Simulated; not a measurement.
# C4H6F2S2: results and run times by method

C4H6F2S2 (SMILES FC1CCC(F)SS1) has 14 atoms, and is taken here as neutral and with spin multiplicity 1. A run at the r²SCAN-D4/def2-SVP level (150 basis functions) needed 2.7 s, on 4 threads of an Arm Neoverse V1. Every run below took under ten seconds.

Neighbour distances include: S–S 2.03 Å, C–S 1.84 to 1.85 Å, C–F 1.36 Å, C–C 1.52 to 1.53 Å. Single points, computed with an electronic-structure code. Hardware for each run: 4 threads of an Arm Neoverse V1.
- r²SCAN-D4 (def2-SVP, 150 functions; no search from other starts): 2.7 s; energy −1151.35487 hartree
- HF (STO-3G, 54 functions): 0.26 s; energy −1135.57167 hartree

No ratio is drawn from the two times, since the runs differ in settings.

The r²SCAN-D4/def2-SVP run was launched with `dft run input.yaml --threads 4 --pin off --max-ram 7830MiB --events-out events.jsonl --progress --plain --runs-dir runs`.

Times are wall-clock times, each measured once on a shared host, where other jobs can slow it. The program was a development build of December 2026, and later builds may differ in speed. Unless noted, its times include a search for a lower state from other starts. The results hold for the settings shown, and need not be converged.
